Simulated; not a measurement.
ReSe2: results and run times by method

The system is a periodic cell of composition ReSe2. A run at the G₀W₀@PBEsol level (12 atoms, 2×2×2 k mesh) finished in 11 s, on one NVIDIA H100 GPU and 2 threads of an AMD EPYC 7R13 (Zen 3). Every run below took under five minutes.

Cell: 12 atoms, space group P-1, edges of 6.606, 6.720 and 6.727 Å, angles of 91.8°, 104.9° and 118.9°, 20.68 Å³ per atom. Single points, computed with an electronic-structure code. Settings: no spin polarisation.

Method       Basis        k mesh  Gap (eV)  Pressure (GPa)  Largest force (eV/Å)  Wall time  Hardware                                                 Notes
PBE          PAW, 420 eV  3×3×3   0.79      7.3             2.966                 27 s       2 threads, AMD EPYC 7R43 (Zen 3)                         also forces, stress and fields on a grid
r²SCAN       PAW, 500 eV  5×5×4   0.83      5.0             2.618                 3.3 min    4 threads, Intel Xeon at 2.5 GHz (Skylake/Cascade Lake)  also forces, stress, bands on a path and band characters
HSE06        PAW, 420 eV  4×4×4   1.26      2.4             2.355                 4.1 min    1 × NVIDIA H100 + 2 threads, AMD EPYC 7R13 (Zen 3)       also forces, stress and bands on a path
PBE0         PAW, 420 eV  4×4×4   1.93      2.5             2.381                 4.3 min    1 × NVIDIA H100 + 2 threads, AMD EPYC 7R13 (Zen 3)       also forces, stress and bands on a path
G₀W₀@PBEsol  PAW, 420 eV  2×2×2   1.19      –               –                     11 s       1 × NVIDIA H100 + 2 threads, AMD EPYC 7R13 (Zen 3)       481 empty bands; screening to 90 eV; contour deformation

No ratio to PBE is drawn for the higher levels, since the runs differ in hardware and settings. The 1.19 eV of G₀W₀@PBEsol is a quasiparticle gap; its starting point has 0.75 eV. The forces show that the atoms are well away from equilibrium.

The r²SCAN run was launched with:
    dft run input.yaml --threads 4 --pin off --max-ram 11264MiB --backend cpu --events-out ev --progress --plain --runs-dir out

Times are wall-clock times, each measured once on a host shared with other jobs, which makes it rough. Other jobs may have used the GPU too. The times of the program are those of a development build of December 2026. Gaps are read on the k mesh, which can miss the band edges. The results hold for the settings shown, and need not be converged.
